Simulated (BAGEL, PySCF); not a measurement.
# C3H5O: results and run times by method

C3H5O (SMILES C[CH]C=O) has 9 atoms, and is taken here as neutral and with spin multiplicity 2. A run at the PBE0-D3(BJ)/def2-TZVP level (154 basis functions) took 22 s in PySCF, on 1 thread of an Intel Xeon at 2.5 GHz. Every run below took under a minute.

Neighbour distances: C–O 1.23 Å, C–C 1.41 to 1.47 Å, C–H 1.08 to 1.11 Å. Single point, run with PySCF 2.14.0 (with in-house routines). Settings: def2-TZVP (154 functions); unrestricted; density fitting. PBE0-D3(BJ) took 22 s on 1 thread of an Intel Xeon at 2.5 GHz. Result: energy −192.34849 hartree, dipole 3.68 D.

Neighbour distances: C–O 1.23 Å, C–C 1.41 to 1.47 Å, C–H 1.08 to 1.11 Å. Single point, computed with BAGEL 1.2.2. Settings: cc-pVDZ (81 functions); restricted open-shell; density fitting with qzvpp-jkfit. HF took 2.4 s on 1 thread of an Intel Xeon Platinum 8488C (Sapphire Rapids). Result: energy −191.34042 hartree, dipole 3.81 D.

Each time is the wall time of a single run on a shared host, where other jobs can slow it. Results belong to these settings; their convergence is not shown here.
